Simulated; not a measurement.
# How long does PBE0 take for Be5Se5?

Be5Se5 has 10 atoms, and is taken here as neutral and with spin multiplicity 1. A run at the PBE0-D4/def2-TZVP level (335 basis functions) needed 28 s, on 4 threads of an Arm Neoverse V2, building on an earlier run. Every run below took under a minute.

Neighbour distances: Be–Se 2.03 to 2.04 Å. Single points, run with an electronic-structure code. Settings: def2-TZVP (335 functions); no search from other starts; started from an earlier run. Hardware for each run: 4 threads of an Arm Neoverse V2.

| Method | Energy (hartree) | HOMO–LUMO gap (eV) | Dipole (D) | Wall time | Notes |
| --- | --- | --- | --- | --- | --- |
| PBE-D4 | −12080.02383 | 3.20 | 0.40 | 12 s | also forces |
| r²SCAN-D4 | −12081.88104 | 3.64 | – | 22 s |  |
| PBE0-D4 | −12080.44137 | 4.89 | – | 28 s |  |

No ratio to PBE-D4 is drawn for r²SCAN-D4 or PBE0-D4, since the runs differ in settings.

The PBE0-D4 run was launched with `dft run in.yaml --threads 4 --pin off --events-out ev --progress --plain --max-ram 6963MiB`.

Times are wall-clock times, each measured once on a host shared with other jobs, which makes it rough. The times of the program are those of a development build of December 2026. The results hold for the settings shown, and need not be converged.
